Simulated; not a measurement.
# KPb: results and run times by method

The system is a crystal of composition KPb. A relaxation of cell and atoms at the r²SCAN level (2 atoms, 4×4×4 k mesh) took 16 s, on 1 thread of an Intel Xeon Platinum 8488C (Sapphire Rapids).

Starting cell: 2 atoms, space group Fm-3m, edges of 4.594 Å, angles of 60°, 34.27 Å³ per atom. Relaxations of cell and atoms, computed with an electronic-structure code. Settings: a 4×4×4 k mesh; no spin polarisation.

| Method | Basis | Relaxed volume (Å³/atom) | Gap (eV) | Wall time | Hardware |
| --- | --- | --- | --- | --- | --- |
| PBE | PAW, 420 eV | 45.73 | none | 2.6 s | 1 thread, Intel Xeon 6975P-C (Granite Rapids) |
| r²SCAN | PAW, 500 eV | 44.34 | none | 16 s | 1 thread, Intel Xeon Platinum 8488C (Sapphire Rapids) |

No cost ratio is given, since the runs differ in hardware and settings.

The r²SCAN run was launched with `dft run input.yaml --threads 1 --pin off --max-ram 2560MiB --backend cpu --events-out ev --progress --plain --runs-dir out`.

Each time is the wall time of a single run on a shared host, where other jobs can slow it. The program was a development build of December 2026, and later builds may differ in speed. The results hold for the settings shown, and need not be converged.
